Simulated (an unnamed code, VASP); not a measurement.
# LaPd3P: results and run times by method

The system is a crystal of composition LaPd3P. A relaxation of cell and atoms at the r²SCAN level (20 atoms, 6×6×6 k mesh) took 5.8 min in the unnamed code, on 8 threads of an Intel Xeon at 2.5 GHz (Skylake/Cascade Lake).

Starting cell: 20 atoms, space group I-43m, edges of 7.893 Å, angles of 109.5°, 18.93 Å³ per atom. Relaxations of cell and atoms, computed with the unnamed code. Settings: a 6×6×6 k mesh; no spin polarisation. Hardware for each run: 8 threads of an Intel Xeon at 2.5 GHz (Skylake/Cascade Lake).
- LDA (plane waves to 420 eV with PAW): 3.8 min; relaxed volume 17.62 Å³/atom, no gap
- PBEsol (plane waves to 420 eV with PAW): 4.1 min; relaxed volume 18.07 Å³/atom, no gap
- r²SCAN (plane waves to 500 eV with PAW; also fields on a grid): 5.8 min; relaxed volume 18.63 Å³/atom, no gap

No ratio to LDA is drawn for r²SCAN, since the runs differ in settings.

Another cell: 20 atoms, space group I-43m, edges of 7.851 Å, angles of 109.5°, 18.63 Å³ per atom. Single point with forces and stress, computed with VASP 6.6.1. Settings: plane waves to 520 eV with PAW (La, P, Pd); a 6×6×6 k mesh; no spin polarisation; r²SCAN. Result: no gap, pressure 0.0 GPa, largest force 0.023 eV/Å.

The r²SCAN (unnamed code) run was launched with `dft run input.yaml --threads 8 --pin off --max-ram 22528MiB --backend cpu --events-out ev --progress --plain --runs-dir out`.

Times are wall-clock times, each measured once on a shared host, where other jobs can slow it. The unnamed code was a development build of December 2026, and later builds may differ in speed. The results hold for the settings shown, and need not be converged.
